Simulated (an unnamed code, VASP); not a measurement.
# Timings for Ta19Ru: r²SCAN

The system is a slab of composition Ta19Ru. A relaxation of the atoms at the r²SCAN+rVV10 level (20 atoms, 8×8×1 k mesh) needed 9.2 min in the unnamed code, on 8 threads of an Intel Xeon at 2.5 GHz (Skylake/Cascade Lake).

Starting cell: 20 atoms, edges of 5.707, 5.707 and 21.319 Å, angles of 90°, 90° and 109.5°. Relaxation of the atoms, run with the unnamed code. Further output: fields on a grid. Settings: plane waves to 500 eV with PAW (an earlier set); an 8×8×1 k mesh; no spin polarisation. r²SCAN+rVV10 took 9.2 min on 8 threads of an Intel Xeon at 2.5 GHz (Skylake/Cascade Lake). Result: no gap.

Another structure of this composition, at the start: 20 atoms, edges of 5.634, 5.634 and 21.200 Å, angles of 90°, 90° and 109.5°. Relaxation of the atoms, run with VASP 6.6.1. Settings: plane waves to 450 eV with PAW (Ru_pv, Ta_pv); a 5×5×1 k mesh; no spin polarisation; LDA. Result: no gap.

The r²SCAN+rVV10 run was launched with `dft run input.yaml --threads 8 --pin off --max-ram 22528MiB --backend cpu --events-out ev --progress --plain --runs-dir out`.

Each time is the wall time of a single run on a host shared with other jobs, which makes it rough. The unnamed code was a development build of December 2026, and later builds may differ in speed. Results belong to these settings; their convergence is not shown here.
